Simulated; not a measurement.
# Timings for CH3SSi: HF and r²SCAN

CH3SSi (SMILES C1[Si-2]S1.[H+]) has 6 atoms, and is taken here with a charge of −1 and with spin multiplicity 1. A run at the r²SCAN-D4/def2-SVPD level (95 basis functions) finished in 6.0 s, on 1 thread of an Intel Xeon at 2.5 GHz (Skylake/Cascade Lake). Every run below took under ten seconds.

Neighbour distances: Si–S 2.20 Å, C–S 1.86 Å, Si–C 1.86 Å, C–H 1.09 to 1.10 Å. No bond of normal length joins CH2SSi and H, which come within 1.72 Å. Single points, computed with an electronic-structure code. Hardware for each run: 1 thread of an Intel Xeon at 2.5 GHz (Skylake/Cascade Lake).

| Method | Basis | Energy (hartree) | Wall time | Notes |
| --- | --- | --- | --- | --- |
| r²SCAN-D4 | def2-SVPD (95 functions) | −727.18723 | 6.0 s | no search from other starts |
| HF | STO-3G (26 functions) | −717.49192 | 0.37 s |  |

No ratio is drawn from the two times, since the runs differ in settings.

The r²SCAN-D4/def2-SVPD run was launched with `dft run input.yaml --threads 1 --pin off --max-ram 2610MiB --events-out events.jsonl --progress --plain --runs-dir runs`.

Times are wall-clock times, each measured once on a shared host, where other jobs can slow it. The program was a development build of December 2026, and later builds may differ in speed. Unless noted, its times include a search for a lower state from other starts. Results belong to these settings; their convergence is not shown here.
